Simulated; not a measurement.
# How long does r²SCAN take for HfBi?

The system is a periodic cell of composition HfBi. A run at the r²SCAN level (4 atoms, 8×8×10 k mesh) finished in 37 s, on 2 threads of an Arm Neoverse V2. Every run below took under a minute.

Cell: 4 atoms, edges of 5.134, 5.134 and 3.662 Å, angles of 90°, 24.13 Å³ per atom. Single points with forces, stress and populations, run with an electronic-structure code. Settings: an 8×8×10 k mesh; no spin polarisation. Hardware for each run: 2 threads of an Arm Neoverse V2.

| Method | Basis | Gap (eV) | Pressure (GPa) | Wall time | Notes |
| --- | --- | --- | --- | --- | --- |
| LDA | PAW, 420 eV | none | −6.7 | 14 s |  |
| PBEsol | PAW, 420 eV | none | −4.1 | 16 s |  |
| r²SCAN | PAW, 500 eV | none | −1.8 | 37 s | also fields on a grid |

No ratio to LDA is drawn for r²SCAN, since the runs differ in settings.

The r²SCAN run was launched with `dft run input.yaml --threads 2 --pin off --max-ram 2662MiB --backend cpu --events-out ev --progress --plain --runs-dir out`.

Times are wall-clock times, each measured once on a host shared with other jobs, which makes it rough. The times of the program are those of a development build of December 2026. Results belong to these settings; their convergence is not shown here.
